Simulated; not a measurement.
The cost of calculations on Ni16Te

The system is a slab of composition Ni16Te. A run at the r²SCAN level (17 atoms, 7×7×1 k mesh) needed 88 s, on one NVIDIA H100 GPU and 2 threads of an AMD EPYC 7R13 (Zen 3).

Cell: 17 atoms, edges of 4.978, 4.978 and 21.780 Å, angles of 90°. Single points with forces, computed with an electronic-structure code. Settings: a 7×7×1 k mesh; spin-polarised. Each one ran with one NVIDIA H100 GPU and 2 threads of an AMD EPYC 7R13 (Zen 3).

Method         Basis        Gap (eV)  Largest force (eV/Å)  Net moment (μB)  Wall time
PBE            PAW, 420 eV  none      0.524                 10.19            16 s
revPBE-D3(BJ)  PAW, 420 eV  none      0.378                 10.30            56 s
r²SCAN         PAW, 500 eV  none      0.676                 12.10            88 s

No ratio to PBE is drawn for r²SCAN, since the runs differ in settings.

Each time is the wall time of a single run on a shared host, where other jobs can slow it. Other jobs may have used the GPU too. The program was a development build of December 2026, and later builds may differ in speed. Results belong to these settings; their convergence is not shown here.
